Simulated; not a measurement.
# NaGeH3 at 6 levels of theory: results, times and hardware

NaGeH3 (SMILES [Na][GeH3]) has 5 atoms, and is taken here as neutral and with spin multiplicity 1. A run at the CCSD(T)/def2-TZVPP level (122 basis functions) needed 12 s, on 2 threads of an Arm Neoverse V2. Every run below took under a minute.

Neighbour distances: Na–Ge 2.75 Å, Ge–H 1.56 Å. Single points, run with an electronic-structure code. Settings: def2-TZVPP (122 functions). Each run used 2 threads of an Arm Neoverse V2.
- PBE-D4: 1.2 s; energy −2240.65174 hartree
- r²SCAN-D4: 2.8 s; energy −2241.04633 hartree
- B3LYP-D4: 1.9 s; energy −2241.15982 hartree
- PBE0-D4: 1.6 s; energy −2240.72259 hartree, HOMO–LUMO gap 3.63 eV
- ωB97M-V: 6.5 s; energy −2240.94282 hartree
- CCSD(T) (10 frozen orbitals): 12 s; energy −2239.43274 hartree, correlation energy −0.48087 hartree

On like hardware and at like settings, r²SCAN-D4 took about 2.3 times as long as PBE-D4, ωB97M-V about 5.4 times and CCSD(T) about 9.6 times.

The CCSD(T) run was launched with `dft run in.yaml --threads 2 --pin off --events-out ev --progress --plain --max-ram 4352MiB`.

Each time is the wall time of a single run on a shared host, where other jobs can slow it. The program was a development build of December 2026, and later builds may differ in speed. Unless noted, its times include a search for a lower state from other starts. Results belong to these settings; their convergence is not shown here.
